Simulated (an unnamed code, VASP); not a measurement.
# What r²SCAN cost for Cu28

The system is a supercell of composition Cu28. A relaxation of the atoms at the r²SCAN level (28 atoms, 4×4×4 k mesh) finished in 12 min in the unnamed code, on 8 threads of an Intel Xeon Platinum 8488C (Sapphire Rapids).

Starting cell: 28 atoms, edges of 7.587 Å, angles of 60°, 11.03 Å³ per atom. Relaxation of the atoms, computed with the unnamed code. Further output: fields on a grid. Settings: plane waves to 500 eV with PAW; a 4×4×4 k mesh; no spin polarisation. r²SCAN took 12 min on 8 threads of an Intel Xeon Platinum 8488C (Sapphire Rapids). Result: no gap.

Another structure of this composition: 28 atoms, edges of 7.559 Å, angles of 60°, 10.91 Å³ per atom. Single point with forces and stress, computed with VASP 6.6.1. Settings: plane waves to 520 eV with PAW (Cu); a 4×4×4 k mesh; no spin polarisation; PBEsol. Result: no gap, pressure 14.4 GPa, largest force 0.010 eV/Å.

The r²SCAN run was launched with `dft run input.yaml --threads 8 --pin off --max-ram 20480MiB --backend cpu --events-out ev --progress --plain --runs-dir out`.

Times are wall-clock times, each measured once on a host shared with other jobs, which makes it rough. The unnamed code was a development build of December 2026, and later builds may differ in speed. Results belong to these settings; their convergence is not shown here.
